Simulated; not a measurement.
# What PBE and CCSD(T) cost for MgSiH4

MgSiH4 (SMILES [MgH][SiH3]) has 6 atoms, and is taken here as neutral and with spin multiplicity 1. A run at the CCSD(T)/def2-TZVPP level (130 basis functions) took 7.5 s, on 2 threads of an Arm Neoverse V1. Every run below took under ten seconds.

Neighbour distances: Mg–Si 2.58 Å, Si–H 1.50 Å, Mg–H 1.71 Å. Single points, computed with an electronic-structure code. Settings: def2-TZVPP (130 functions). Each run used 2 threads of an Arm Neoverse V1.
- PBE-D4: 1.0 s; energy −491.66670 hartree
- r²SCAN-D4: 2.4 s; energy −491.89093 hartree
- B3LYP-D4: 2.8 s; energy −492.00571 hartree
- PBE0-D4: 1.2 s; energy −491.71830 hartree, HOMO–LUMO gap 5.81 eV
- ωB97M-V: 6.0 s; energy −491.89781 hartree
- CCSD(T) (6 frozen orbitals): 7.5 s; energy −491.23716 hartree, correlation energy −0.38812 hartree

At the same numerical settings on the same kind of machine, r²SCAN-D4 took about 2.4 times as long as PBE-D4, ωB97M-V about 6.0 times and CCSD(T) about 7.5 times.

The CCSD(T) run was launched with `dft run in.yaml --threads 2 --pin off --events-out ev --progress --plain --max-ram 4352MiB`.

Times are wall-clock times, each measured once on a host shared with other jobs, which makes it rough. The program was a development build of December 2026, and later builds may differ in speed. Unless noted, its times include a search for a lower state from other starts. The results hold for the settings shown, and need not be converged.
